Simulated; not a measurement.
# The cost of calculations on CH7FSiSn

CH7FSiSn (SMILES [F][SnH2][CH2][SiH3]) has 11 atoms, and is taken here as neutral and with spin multiplicity 1. A run at the CCSD(T)/def2-TZVPP level (252 basis functions) needed 3.8 min, on 4 threads of an Arm Neoverse V2.

Neighbour distances include: Sn–F 1.93 Å, Sn–C 2.13 Å, Si–C 1.88 Å, Sn–H 1.70 Å. Single points, run with an electronic-structure code. Settings: core potential. Each run used 4 threads of an Arm Neoverse V2.

| Method | Basis | Energy (hartree) | Correlation energy (hartree) | HOMO–LUMO gap (eV) | Dipole (D) | Wall time | Notes |
| --- | --- | --- | --- | --- | --- | --- | --- |
| BLYP-D4 | def2-TZVPP (252 functions) | −645.95611 | – | 5.86 | – | 2.5 s |  |
| revPBE-D4 | def2-TZVPP (252 functions) | −645.99578 | – | 5.98 | – | 2.1 s |  |
| B97M-V | def2-TZVPP (252 functions) | −645.93629 | – | 6.40 | – | 11 s |  |
| r²SCAN-D4 | def2-TZVPP (252 functions) | −646.02699 | – | 6.56 | 3.23 | 5.5 s | also forces |
| HSE06-D4 | def2-TZVPP (252 functions) | −645.76208 | – | 7.15 | – | 3.7 s |  |
| PBE0-D4 | def2-TZVPP (252 functions) | −645.77818 | – | 7.90 | – | 3.3 s |  |
| r²SCANh-D4 | def2-TZVPP (252 functions) | −646.00720 | – | 7.27 | – | 5.5 s |  |
| B2PLYP | def2-TZVPP (252 functions) | −645.61211 | – | – | – | 6.0 s | 11 frozen orbitals |
| MP2 | def2-QZVPP (476 functions) | −644.92401 | −1.14955 | – | – | 22 s | 11 frozen orbitals |
| RPA@PBE | def2-TZVPP (252 functions) | −645.12189 | −1.43153 | – | – | 6.5 s | 11 frozen orbitals |
| CCSD(T) | def2-TZVPP (252 functions) | −644.71211 | −0.95621 | – | – | 3.8 min | 11 frozen orbitals |

With matching settings and hardware, B2PLYP/def2-TZVPP took about 2.4 times as long as BLYP-D4/def2-TZVPP, RPA@PBE/def2-TZVPP about 2.6 times and CCSD(T)/def2-TZVPP about 90 times. No ratio to BLYP-D4/def2-TZVPP is drawn for r²SCAN-D4/def2-TZVPP or MP2/def2-QZVPP, since the runs differ in settings.

The CCSD(T)/def2-TZVPP run was launched with `dft run in.yaml --threads 4 --pin off --events-out ev --progress --plain --max-ram 10444MiB`.

Each time is the wall time of a single run on a shared host, where other jobs can slow it. The program was a development build of December 2026, and later builds may differ in speed. Unless noted, its times include a search for a lower state from other starts. Results belong to these settings; their convergence is not shown here.
